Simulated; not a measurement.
# C6H6ClFO: results and run times by method

C6H6ClFO (SMILES FCC1=CCC=C(Cl)O1) has 15 atoms, and is taken here as neutral and with spin multiplicity 1. A run at the r²SCAN-D4/def2-SVP level (160 basis functions) needed 2.6 s, on 4 threads of an Arm Neoverse V1. Every run below took under ten seconds.

Neighbour distances include: C–Cl 1.72 Å, C–F 1.37 Å, C–O 1.36 to 1.38 Å, C–C 1.32 to 1.50 Å. Single points, run with an electronic-structure code. Hardware for each run: 4 threads of an Arm Neoverse V1.

| Method | Basis | Energy (hartree) | Wall time | Notes |
| --- | --- | --- | --- | --- |
| r²SCAN-D4 | def2-SVP (160 functions) | −866.77407 | 2.6 s | no search from other starts |
| HF | STO-3G (55 functions) | −854.33793 | 0.28 s |  |

No ratio is drawn from the two times, since the runs differ in settings.

The r²SCAN-D4/def2-SVP run was launched with `dft run input.yaml --threads 4 --pin off --max-ram 7830MiB --events-out events.jsonl --progress --plain --runs-dir runs`.

Times are wall-clock times, each measured once on a shared host, where other jobs can slow it. The times of the program are those of a development build of December 2026. Unless noted, its times include a search for a lower state from other starts. Results belong to these settings; their convergence is not shown here.
